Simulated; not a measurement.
# What HF and r²SCAN cost for CHBCu2

CHBCu2 has 5 atoms, and is taken here as neutral and with spin multiplicity 1. A run at the r²SCAN-D4/def2-SVP level (95 basis functions) took 2.0 s, on 2 threads of an Arm Neoverse V1.

Neighbour distances: Cu–Cu 2.34 Å, Cu–C 1.90 Å, B–C 1.34 Å, B–H 1.15 Å. Single points, run with an electronic-structure code. Each one ran with 2 threads of an Arm Neoverse V1.

| Method | Basis | Energy (hartree) | Wall time | Notes |
| --- | --- | --- | --- | --- |
| r²SCAN-D4 | def2-SVP (95 functions) | −3343.91977 | 2.0 s | no search from other starts |
| HF | STO-3G (47 functions) | −3302.95297 | 1.9 s |  |

No cost ratio is given, since the runs differ in settings.

The r²SCAN-D4/def2-SVP run was launched with `dft run input.yaml --threads 2 --pin off --max-ram 4350MiB --events-out events.jsonl --progress --plain --runs-dir runs`.

Each time is the wall time of a single run on a shared host, where other jobs can slow it. The times of the program are those of a development build of December 2026. Unless noted, its times include a search for a lower state from other starts. The results hold for the settings shown, and need not be converged.
